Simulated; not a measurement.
# What r²SCAN and PBE0 cost for KGaI4

The system is a periodic cell of composition KGaI4. A run at the PBE0 level (24 atoms, 2×2×2 k mesh) took 15 min, on 6 threads of an Intel Xeon Platinum 8488C (Sapphire Rapids).

Cell: 24 atoms, space group P2_1/c, edges of 8.299, 8.038 and 16.359 Å, angles of 90°, 95.6° and 90°, 45.25 Å³ per atom. Single points with forces, stress, DOS, Bader charges, populations and fields on a grid, computed with an electronic-structure code. Settings: no spin polarisation. Hardware for each run: 6 threads of an Intel Xeon Platinum 8488C (Sapphire Rapids).

| Method | Basis | k mesh | Gap (eV) | Pressure (GPa) | Largest force (eV/Å) | Wall time | Notes |
| --- | --- | --- | --- | --- | --- | --- | --- |
| r²SCAN | PAW (an earlier set), 500 eV | 4×4×2 | 3.05 | 0.0 | 0.004 | 5.6 min | also bands on a path |
| PBE0 | PAW (an earlier set), 420 eV | 2×2×2 | 4.40 | 0.1 | 0.070 | 15 min |  |

No ratio is drawn from the two times, since the runs differ in settings.

Starting cell: 24 atoms, space group P2_1/c, edges of 8.347, 7.814 and 16.078 Å, angles of 90°, 95.9° and 90°, 43.47 Å³ per atom. Relaxation of cell and atoms, computed with an electronic-structure code. Settings: plane waves to 500 eV with PAW (an earlier set); a 4×4×2 k mesh; no spin polarisation. r²SCAN took 9.9 min on 6 threads of an Intel Xeon Platinum 8488C (Sapphire Rapids). Result: relaxed volume 45.25 Å³/atom, gap 3.05 eV.

The PBE0 run was launched with `dft run input.yaml --threads 6 --pin off --max-ram 14336MiB --backend cpu --events-out ev --progress --plain --runs-dir out`.

Times are wall-clock times, each measured once on a shared host, where other jobs can slow it. The times of the program are those of a development build of December 2026. Gaps are read on the k mesh, which can miss the band edges. The results hold for the settings shown, and need not be converged.
